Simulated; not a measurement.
AgAsSe2 at 3 levels of theory: results, times and hardware

The system is a crystal of composition AgAsSe2. A run at the r²SCAN level (4 atoms, 12×12×12 k mesh) took 26 s, on 1 thread of an Intel Xeon 6975P-C (Granite Rapids), building on an earlier run.

Cell: 4 atoms, space group R-3m, edges of 6.931 Å, angles of 32.9°, 21.82 Å³ per atom. Single points, computed with an electronic-structure code. Settings: a 12×12×12 k mesh; no spin polarisation. Each one ran with 1 thread of an Intel Xeon 6975P-C (Granite Rapids).

Method  Basis        Gap (eV)  Pressure (GPa)  Largest force (eV/Å)  Wall time  Notes
LDA     PAW, 420 eV  none      −5.9            0.139                 67 s       also forces, stress, bands on a path, DOS, Bader charges and populations
PBE     PAW, 420 eV  none      0.0             0.002                 67 s       also forces, stress, bands on a path, DOS, Bader charges, populations and fields on a grid
r²SCAN  PAW, 500 eV  0.14      –               –                     26 s       started from an earlier run; also analysis of states

No ratio to PBE is drawn for r²SCAN, since the runs differ in settings.

The r²SCAN run was launched with:
    dft run input.yaml --threads 1 --pin off --max-ram 2560MiB --backend cpu --events-out ev --progress --plain --runs-dir out

Times are wall-clock times, each measured once on a host shared with other jobs, which makes it rough. The program was a development build of December 2026, and later builds may differ in speed. Gaps are read on the k mesh, which can miss the band edges. Results belong to these settings; their convergence is not shown here.
